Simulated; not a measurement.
CH10BNOSi2 at 3 levels of theory: results, times and hardware

CH10BNOSi2 (SMILES C[O+]1[BH2-][SiH2]N[SiH2]1) has 16 atoms, and is taken here as neutral and with spin multiplicity 1. A run at the CCSD(T)/def2-SVP level (142 basis functions) needed 12 s, on 2 threads of an Intel Xeon 6975P-C (Granite Rapids). Every run below took under a minute.

Neighbour distances include: Si–O 1.75 Å, Si–N 1.70 to 1.80 Å, B–Si 2.03 Å, C–O 1.43 Å. Single points, computed with an electronic-structure code. Hardware for each run: 2 threads of an Intel Xeon 6975P-C (Granite Rapids).

Method   Basis                       Energy (hartree)  Correlation energy (hartree)  Wall time  Notes
MP2      def2-TZVPP (348 functions)  −776.70882        −0.98913                      9.3 s      14 frozen orbitals
CCSD(T)  def2-SVP (142 functions)    −776.16806        −0.88936                      12 s       14 frozen orbitals

No cost ratio is given, since the runs differ in settings.

Another geometry was used too. Neighbour distances include: Si–O 1.67 Å, Si–N 1.69 to 1.80 Å, B–Si 1.97 Å, C–O 1.40 Å. Single point, run with an electronic-structure code. Settings: def2-SVP (142 functions); no search from other starts. r²SCAN-D4 took 1.8 s on 2 threads of an Intel Xeon 6975P-C (Granite Rapids). Result: energy −777.48342 hartree, HOMO–LUMO gap 5.57 eV.

The CCSD(T)/def2-SVP run was launched with:
    dft run input.yaml --threads 2 --pin off --max-ram 5220MiB --events-out events.jsonl --progress --plain --runs-dir runs

Times are wall-clock times, each measured once on a host shared with other jobs, which makes it rough. The times of the program are those of a development build of December 2026. Unless noted, its times include a search for a lower state from other starts. Results belong to these settings; their convergence is not shown here.
